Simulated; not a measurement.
# How long does r²SCAN take for TiI2Cl2?

TiI2Cl2 (SMILES [Cl][Ti]([Cl])([I])[I]) has 5 atoms, and is taken here as neutral and with spin multiplicity 3, which need not be its ground state. A run at the r²SCAN-D4/def2-SVP level (119 basis functions) needed 18 s, on 2 threads of an Arm Neoverse V1. Every run below took under a minute.

Neighbour distances: Ti–I 2.62 Å, Ti–Cl 2.11 Å. Single point, computed with an electronic-structure code. Settings: def2-SVP (119 functions); unrestricted; no search from other starts; core potential. r²SCAN-D4 took 18 s on 2 threads of an Arm Neoverse V1. Result: energy −2365.20601 hartree.

Another geometry was used too. Neighbour distances: Ti–I 2.55 to 2.57 Å, Ti–Cl 2.09 to 2.26 Å. The geometry need not be a minimum. Single point, computed with an electronic-structure code. Settings: def2-mTZVP (149 functions); unrestricted; core potential. HF took 52 s on 4 threads of an Intel Xeon Platinum 8259CL (Cascade Lake). Result: energy −2360.75573 hartree.

The r²SCAN-D4/def2-SVP run was launched with `dft run input.yaml --threads 2 --pin off --max-ram 5220MiB --events-out events.jsonl --progress --plain --runs-dir runs`.

Times are wall-clock times, each measured once on a shared host, where other jobs can slow it. The program was a development build of December 2026, and later builds may differ in speed. Unless noted, its times include a search for a lower state from other starts. Results belong to these settings; their convergence is not shown here.
